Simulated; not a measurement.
# How long does r²SCAN take for Sr2CaI6?

The system is a periodic cell of composition Sr2CaI6. A relaxation of cell and atoms at the r²SCAN+rVV10 level (9 atoms, 6×4×2 k mesh) took 62 s, on 4 threads of an AMD EPYC 9R45 (Zen 5). Every run below took under five minutes.

Starting cell: 9 atoms, edges of 4.629, 8.409 and 10.772 Å, angles of 78.2°, 90.1° and 74.2°, 43.80 Å³ per atom. Relaxation of cell and atoms, computed with an electronic-structure code. Settings: plane waves to 500 eV with PAW; a 6×4×2 k mesh; no spin polarisation. r²SCAN+rVV10 took 62 s on 4 threads of an AMD EPYC 9R45 (Zen 5). Result: relaxed volume 43.63 Å³/atom, gap 4.01 eV.

Starting cell: 9 atoms, space group P-1, edges of 5.593, 7.603 and 10.400 Å, angles of 76.7°, 85.4° and 74°, 45.97 Å³ per atom. Relaxation of cell and atoms, computed with an electronic-structure code. Settings: plane waves to 420 eV with PAW; a 4×4×2 k mesh; no spin polarisation. PBEsol took 82 s on 4 threads of an AMD EPYC 9R45 (Zen 5). Result: relaxed volume 43.80 Å³/atom, gap 3.59 eV.

The r²SCAN+rVV10 run was launched with `dft run input.yaml --threads 4 --pin off --max-ram 4608MiB --backend cpu --events-out ev --progress --plain --runs-dir out`.

Each time is the wall time of a single run on a host shared with other jobs, which makes it rough. The times of the program are those of a development build of December 2026. Gaps are read on the k mesh, which can miss the band edges. The results hold for the settings shown, and need not be converged.
